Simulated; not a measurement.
# C3H3O at 6 levels of theory: results, times and hardware

C3H3O has 7 atoms, and is taken here with a charge of −1 and with spin multiplicity 1. A run at the CCSD(T)/def2-TZVPPD level (202 basis functions) finished in 91 s, on 2 threads of an Arm Neoverse V1.

Neighbour distances: C–O 1.23 Å, C–C 1.36 to 1.47 Å, C–H 1.09 Å. Single points, run with an electronic-structure code. Settings: def2-TZVPPD (202 functions). Each run used 2 threads of an Arm Neoverse V1.

| Method | Energy (hartree) | Correlation energy (hartree) | HOMO–LUMO gap (eV) | Wall time | Notes |
| --- | --- | --- | --- | --- | --- |
| PBE-D4 | −191.13133 | – | – | 2.6 s |  |
| r²SCAN-D4 | −191.24343 | – | – | 4.5 s |  |
| B3LYP-D4 | −191.36734 | – | – | 3.3 s |  |
| PBE0-D4 | −191.12720 | – | 2.96 | 2.9 s |  |
| ωB97M-V | −191.27802 | – | – | 11 s |  |
| CCSD(T) | −190.96269 | −0.77816 | – | 91 s | 4 frozen orbitals |

With matching settings and hardware, r²SCAN-D4 took about 1.8 times as long as PBE-D4, ωB97M-V about 4.3 times and CCSD(T) about 35 times. The highest filled level lies above zero in at least one run, where the extra charge is then held only by the finite basis.

The CCSD(T) run was launched with `dft run in.yaml --threads 2 --pin off --events-out ev --progress --plain --max-ram 4352MiB`.

Each time is the wall time of a single run on a shared host, where other jobs can slow it. The program was a development build of December 2026, and later builds may differ in speed. Unless noted, its times include a search for a lower state from other starts. Results belong to these settings; their convergence is not shown here.
